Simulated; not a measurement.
# What PBE and r²SCAN cost for SrTl2

The system is a crystal of composition SrTl2. A relaxation of cell and atoms at the r²SCAN level (6 atoms, 4×4×4 k mesh) took 1.7 min, on 1 thread of a virtual AMD Turin (Zen 5).

Starting cell: 6 atoms, space group Pn-3m, edges of 5.798 Å, angles of 90°, 32.49 Å³ per atom. Relaxations of cell and atoms, computed with an electronic-structure code. Settings: a 4×4×4 k mesh; no spin polarisation.

| Method | Basis | Relaxed volume (Å³/atom) | Gap (eV) | Wall time | Hardware |
| --- | --- | --- | --- | --- | --- |
| PBE | PAW, 420 eV | 68.76 | none | 1.8 min | 1 thread, Intel Xeon Platinum 8259CL (Cascade Lake) |
| r²SCAN | PAW, 500 eV | 65.08 | none | 1.7 min | 1 thread, virtual AMD Turin (Zen 5) |

No ratio is drawn from the two times, since the runs differ in hardware and settings.

The r²SCAN run was launched with `dft run input.yaml --threads 1 --pin off --max-ram 3072MiB --backend cpu --events-out ev --progress --plain --runs-dir out`.

Times are wall-clock times, each measured once on a shared host, where other jobs can slow it. The times of the program are those of a development build of December 2026. Results belong to these settings; their convergence is not shown here.
